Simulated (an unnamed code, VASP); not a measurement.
# The cost of calculations on C12H4

The system is a slab of composition C12H4.

Starting cell: 16 atoms, edges of 2.522, 3.567 and 19.120 Å, angles of 90°. Relaxations of the atoms, run with the unnamed code. Further output: fields on a grid. Settings: an 8×6×1 k mesh; no spin polarisation. Hardware for each run: 2 threads of an Intel Xeon at 2.3 GHz.

| Method | Basis | Gap (eV) | Wall time |
| --- | --- | --- | --- |
| LDA | PAW, 420 eV | 2.25 | 48 s |
| PBE | PAW, 420 eV | 2.19 | 12 s |
| r²SCAN | PAW, 500 eV | 2.64 | 37 s |

No ratio to PBE is drawn for r²SCAN, since the runs differ in settings. A busy host probably lengthened the run of LDA.

Another structure of this composition: 16 atoms, edges of 2.513, 2.513 and 25.273 Å, angles of 90°. Single point with forces and stress, run with VASP 6.6.1. Settings: plane waves to 520 eV with PAW (C, H); a 4×4×1 k mesh; no spin polarisation; HSE06 (PRECFOCK = Fast). Result: gap 2.73 eV, largest force 0.919 eV/Å.

The forces show that the atoms are well away from equilibrium.

Each step of the HSE06 run was launched with `mpirun -np 1 vasp_std > vasp.out`.

Times are wall-clock times, each measured once on a host shared with other jobs, which makes it rough. The unnamed code was a development build of December 2026, and later builds may differ in speed. Gaps lie between the cell's highest filled and lowest empty level on the k mesh. The results hold for the settings shown, and need not be converged.
